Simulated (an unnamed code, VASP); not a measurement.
# Timings for TlSbF4: r²SCAN

The system is a crystal of composition TlSbF4. A relaxation of cell and atoms at the r²SCAN+rVV10 level (6 atoms, 4×4×6 k mesh) needed 65 min in VASP, with 1 MPI rank on an AMD EPYC (Zen 5).

Starting cell: 6 atoms, space group Cmmm, edges of 5.891, 5.891 and 3.646 Å, angles of 90°, 90° and 91.1°, 21.08 Å³ per atom. Relaxation of cell and atoms, run with VASP 6.6.1. Settings: plane waves to 660 eV with PAW (F, Sb, Tl_d); a 4×4×6 k mesh; no spin polarisation. r²SCAN+rVV10 took 65 min with 1 MPI rank on an AMD EPYC (Zen 5). Result: relaxed volume 20.52 Å³/atom, gap 2.00 eV.

The time of r²SCAN+rVV10 includes a first relaxation with PBE, which took 9.7 min.

Starting cell: 6 atoms, space group P1, edges of 5.908, 5.916 and 3.660 Å, angles of 89.9°, 89.8° and 90.3°, 21.32 Å³ per atom. Relaxation of cell and atoms, computed with the unnamed code. Settings: plane waves to 420 eV with PAW; a 4×4×6 k mesh; no spin polarisation; PBEsol. Result: relaxed volume 22.01 Å³/atom, gap 3.39 eV.

Each step of the r²SCAN+rVV10 run was launched with `mpirun -np 1 vasp_std > vasp.out`.

Each time is the wall time of a single run on a shared host, where other jobs can slow it. Gaps are read on the k mesh, which can miss the band edges. The results hold for the settings shown, and need not be converged.
